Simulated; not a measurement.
# BC7 at 2 levels of theory: results, times and hardware

The system is a crystal of composition BC7. A run at the r²SCAN level (16 atoms, 6×6×4 k mesh) finished in 20 s, on 1 thread of an Arm Neoverse V2.

Cell: 16 atoms, space group P6/mmm, edges of 5.046, 5.046 and 8.631 Å, angles of 90°, 90° and 120°, 11.90 Å³ per atom. Single points with forces and stress, run with an electronic-structure code. Settings: a 6×6×4 k mesh; no spin polarisation. Each run used 1 thread of an Arm Neoverse V2.

| Method | Basis | Gap (eV) | Pressure (GPa) | Largest force (eV/Å) | Wall time |
| --- | --- | --- | --- | --- | --- |
| PBE | PAW, 420 eV | none | 0.0 | 0.004 | 8.3 s |
| r²SCAN | PAW, 500 eV | none | −2.6 | 0.148 | 20 s |

No ratio is drawn from the two times, since the runs differ in settings.

The r²SCAN run was launched with `dft run input.yaml --threads 1 --pin off --max-ram 2560MiB --backend cpu --events-out ev --progress --plain --runs-dir out`.

Each time is the wall time of a single run on a host shared with other jobs, which makes it rough. The program was a development build of December 2026, and later builds may differ in speed. The results hold for the settings shown, and need not be converged.
